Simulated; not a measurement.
# The cost of calculations on CHBClGa

CHBClGa has 5 atoms, and is taken here as neutral and with spin multiplicity 1. A run at the r²SCAN-D4/def2-SVP level (83 basis functions) finished in 0.80 s, on 1 thread of an AMD EPYC 9R45 (Zen 5).

Neighbour distances include: Ga–Cl 2.45 Å, Ga–C 2.17 Å, C–Cl 1.76 Å, B–C 1.35 Å. Single points, run with an electronic-structure code. Each one ran with 1 thread of an AMD EPYC 9R45 (Zen 5).

| Method | Basis | Energy (hartree) | Wall time | Notes |
| --- | --- | --- | --- | --- |
| r²SCAN-D4 | def2-SVP (83 functions) | −2448.00602 | 0.80 s | no search from other starts |
| HF | STO-3G (38 functions) | −2417.64546 | 0.42 s |  |

No ratio is drawn from the two times, since the runs differ in settings.

The r²SCAN-D4/def2-SVP run was launched with `dft run input.yaml --threads 1 --pin off --max-ram 2610MiB --events-out events.jsonl --progress --plain --runs-dir runs`.

Times are wall-clock times, each measured once on a shared host, where other jobs can slow it. The program was a development build of December 2026, and later builds may differ in speed. Unless noted, its times include a search for a lower state from other starts. Results belong to these settings; their convergence is not shown here.
